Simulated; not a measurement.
# What r²SCAN and CCSD(T) cost for C4H5FO3S

C4H5FO3S (SMILES O=COCC(=S)OCF) has 14 atoms, and is taken here as neutral and with spin multiplicity 1. A run at the CCSD(T)/def2-SVP level (155 basis functions) took 65 s, on 4 threads of an Arm Neoverse V1. Every run below took under five minutes.

Neighbour distances include: C–S 1.64 Å, C–F 1.35 Å, C–O 1.20 to 1.42 Å, C–C 1.52 Å. Single points, computed with an electronic-structure code. Each one ran with 4 threads of an Arm Neoverse V1.

| Method | Basis | Energy (hartree) | Correlation energy (hartree) | Wall time | Notes |
| --- | --- | --- | --- | --- | --- |
| MP2 | def2-TZVPP (360 functions) | −877.88572 | −1.75506 | 13 s | 13 frozen orbitals |
| CCSD(T) | def2-SVP (155 functions) | −876.89683 | −1.47726 | 65 s | 13 frozen orbitals |

No cost ratio is given, since the runs differ in settings.

Another geometry was used too. Neighbour distances include: C–S 1.62 Å, C–F 1.37 Å, C–O 1.20 to 1.43 Å, C–C 1.51 Å. Single point, run with an electronic-structure code. Settings: def2-SVP (155 functions); no search from other starts. r²SCAN-D4 took 2.3 s on 4 threads of an Arm Neoverse V1. Result: energy −878.35777 hartree.

The CCSD(T)/def2-SVP run was launched with `dft run input.yaml --threads 4 --pin off --max-ram 7830MiB --events-out events.jsonl --progress --plain --runs-dir runs`.

Each time is the wall time of a single run on a shared host, where other jobs can slow it. The program was a development build of December 2026, and later builds may differ in speed. Unless noted, its times include a search for a lower state from other starts. The results hold for the settings shown, and need not be converged.
